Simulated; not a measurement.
# GaBSi2H3F at 3 levels of theory: results, times and hardware

GaBSi2H3F has 8 atoms, and is taken here as neutral and with spin multiplicity 1. A run at the CCSD(T)/def2-SVP level (111 basis functions) finished in 7.2 s, on 2 threads of an Intel Xeon 6975P-C (Granite Rapids).

Neighbour distances include: Ga–Si 2.30 to 2.51 Å, Si–Si 2.56 Å, Si–F 1.65 Å, B–Si 1.91 to 1.95 Å. Single points, run with an electronic-structure code. Each one ran with 2 threads of an Intel Xeon 6975P-C (Granite Rapids).
- PBE0 (def2-TZVPD, 244 functions; also forces): 8.1 s; energy −2629.77778 hartree, HOMO–LUMO gap 3.87 eV, dipole 2.77 D
- MP2 (def2-TZVPP, 236 functions; 21 frozen orbitals): 5.4 s; energy −2627.83143 hartree, correlation energy −0.81504 hartree
- CCSD(T) (def2-SVP, 111 functions; 21 frozen orbitals): 7.2 s; energy −2627.13504 hartree, correlation energy −0.73003 hartree

No ratio to PBE0/def2-TZVPD is drawn for MP2/def2-TZVPP or CCSD(T)/def2-SVP, since the runs differ in settings.

The CCSD(T)/def2-SVP run was launched with `dft run input.yaml --threads 2 --pin off --max-ram 4350MiB --events-out events.jsonl --progress --plain --runs-dir runs`.

Each time is the wall time of a single run on a host shared with other jobs, which makes it rough. The program was a development build of December 2026, and later builds may differ in speed. Unless noted, its times include a search for a lower state from other starts. The results hold for the settings shown, and need not be converged.
